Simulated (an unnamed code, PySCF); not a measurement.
# C4H10BN at 4 levels of theory: results, times and hardware

C4H10BN (SMILES CB(C)N1CC1) has 16 atoms, and is taken here as neutral and with spin multiplicity 1. An NMR calculation at the PBE0/6-311+G(2d,p) level (222 basis functions) finished in 26 s in PySCF, on 1 thread of an Arm Neoverse V2.

Neighbour distances include: C–N 1.42 Å, B–N 1.37 Å, C–C 1.49 Å, B–C 1.59 Å. NMR calculations with field gradients, computed with PySCF 2.14.0 (with in-house routines). Settings: density fitting. Hardware for each run: 1 thread of an Arm Neoverse V2.

| Method | Basis | Mean C shielding (ppm) | Mean H shielding (ppm) | HOMO–LUMO gap (eV) | Wall time | Notes |
| --- | --- | --- | --- | --- | --- | --- |
| OLYP | pcSseg-1 (152 functions) | 169.5 | 30.62 | 6.02 | 23 s |  |
| PBE | pcSseg-1 (152 functions) | 168.6 | 30.52 | 6.06 | 23 s |  |
| PBE0 | 6-311+G(2d,p) (222 functions) | 176.8 | 30.88 | 7.59 | 26 s | continuum solvent, chloroform |

No ratio to PBE/pcSseg-1 is drawn for PBE0/6-311+G(2d,p), since the runs differ in settings.

Another geometry was used too. Neighbour distances include: C–N 1.42 Å, C–C 1.49 Å, B–N 1.37 Å, B–C 1.59 Å. Single point, run with the unnamed code. Settings: def2-SVP (134 functions); no search from other starts. r²SCAN-D4 result: energy −237.73150 hartree.

The r²SCAN-D4/def2-SVP run was launched with `dft run input.yaml --threads 4 --pin off --max-ram 7830MiB --events-out events.jsonl --progress --plain --runs-dir runs`.

Each time is the wall time of a single run on a shared host, where other jobs can slow it. The results hold for the settings shown, and need not be converged.
